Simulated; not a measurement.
# BaSr2S3 at 3 levels of theory: results, times and hardware

The system is a crystal of composition BaSr2S3. A run at the HSE06 level (6 atoms, 6×6×2 k mesh) finished in 25 min, on 1 thread of an Arm Neoverse V1.

Cell: 6 atoms, space group P-3m1, edges of 4.368, 4.368 and 10.722 Å, angles of 90°, 90° and 120°, 29.53 Å³ per atom. Single points, run with an electronic-structure code. Settings: no spin polarisation. Each run used 1 thread of an Arm Neoverse V1.
- PBE (plane waves to 420 eV with PAW; 6×6×4 mesh; started from an earlier run; also analysis of states): 15 s; gap 2.34 eV
- r²SCAN (plane waves to 500 eV with PAW; 6×6×4 mesh; also forces and stress): 18 s; gap 2.72 eV, pressure −0.3 GPa, largest force 0.030 eV/Å
- HSE06 (plane waves to 420 eV with PAW; 6×6×2 mesh; also forces, stress, bands on a path, DOS, populations and fields on a grid): 25 min; gap 3.27 eV, pressure −0.5 GPa, largest force 0.005 eV/Å

No ratio to PBE is drawn for r²SCAN or HSE06, since the runs differ in settings.

The HSE06 run was launched with `dft run input.yaml --threads 1 --pin off --max-ram 2560MiB --backend cpu --events-out ev --progress --plain --runs-dir out`.

Each time is the wall time of a single run on a shared host, where other jobs can slow it. The times of the program are those of a development build of December 2026. Gaps are read on the k mesh, which can miss the band edges. The results hold for the settings shown, and need not be converged.
